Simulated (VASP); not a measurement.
# PuC: results and run times by method

The system is a crystal of composition PuC. A run at the r²SCAN level (2 atoms, 12×12×12 k mesh) finished in 7.2 min in VASP, with 1 MPI rank on an Intel Xeon Platinum 8488C (Sapphire Rapids).

Cell: 2 atoms, space group Pm-3m, edges of 3.006 Å, angles of 90°, 13.58 Å³ per atom. Single points with populations, run with VASP 6.6.1. Settings: a 12×12×12 k mesh. Each run used 1 MPI rank on an Intel Xeon Platinum 8488C (Sapphire Rapids).

| Method | Basis | Gap (eV) | Pressure (GPa) | Net moment (μB) | Wall time | Notes |
| --- | --- | --- | --- | --- | --- | --- |
| PBE+SOC | PAW (C, Pu), 600 eV | – | −1.5 | – | 10 min | noncollinear spin |
| r²SCAN | PAW (C, Pu), 880 eV | none | 3.7 | 3.99 | 7.2 min | spin-polarised |

No ratio is drawn from the two times, since the runs differ in settings. The time of r²SCAN includes a first step with PBE, which took 1.7 min.

Each step of the r²SCAN run was launched with `mpirun -np 1 vasp_std > vasp.out`.

Times are wall-clock times, each measured once on a shared host, where other jobs can slow it. Some runs may not have reached the lowest state. The results hold for the settings shown, and need not be converged.
